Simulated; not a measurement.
Timings for C2H6O2Si2: PBE, CCSD(T) and more

C2H6O2Si2 (SMILES O=C1C[SiH]1[SiH2]O) has 12 atoms, and is taken here as neutral and with spin multiplicity 1. A run at the CCSD(T)/def2-TZVPP level (292 basis functions) needed 4.5 min, on 4 threads of an Arm Neoverse V2. Every run below took under five minutes.

Neighbour distances include: Si–Si 2.32 Å, Si–O 1.65 Å, Si–C 1.90 to 1.91 Å, C–O 1.19 Å. Single points, computed with an electronic-structure code. Each one ran with 4 threads of an Arm Neoverse V2.

Method     Basis                       Energy (hartree)  Correlation energy (hartree)  HOMO–LUMO gap (eV)  Dipole (D)  Wall time  Notes
PBE-D4     def2-TZVPP (292 functions)  −808.80179        –                             2.45                3.20        2.9 s      also forces
r²SCAN-D4  def2-TZVPP (292 functions)  −809.17867        –                             2.83                3.37        5.5 s      also forces
B3LYP-D4   def2-TZVPP (292 functions)  −809.40721        –                             4.32                3.58        6.0 s      also forces
PBE0-D4    def2-TZVPP (292 functions)  −808.85655        –                             4.72                –           3.5 s
ωB97X-V    def2-TZVPP (292 functions)  −809.17865        –                             9.26                –           9.0 s
B2PLYP     def2-TZVPP (292 functions)  −808.93707        –                             –                   –           7.0 s      14 frozen orbitals
MP2        def2-QZVPP (548 functions)  −808.03815        −1.10355                      –                   –           27 s       14 frozen orbitals
CCSD(T)    def2-TZVPP (292 functions)  −808.02158        −1.11542                      –                   –           4.5 min    14 frozen orbitals

With matching settings and hardware, r²SCAN-D4/def2-TZVPP took about 1.9 times as long as PBE-D4/def2-TZVPP, and B3LYP-D4/def2-TZVPP about 2.1 times. No ratio to PBE-D4/def2-TZVPP is drawn for the other higher levels, since the runs differ in settings.

The CCSD(T)/def2-TZVPP run was launched with:
    dft run in.yaml --threads 4 --pin off --events-out ev --progress --plain --max-ram 10444MiB

Each time is the wall time of a single run on a host shared with other jobs, which makes it rough. The program was a development build of December 2026, and later builds may differ in speed. Unless noted, its times include a search for a lower state from other starts. The results hold for the settings shown, and need not be converged.
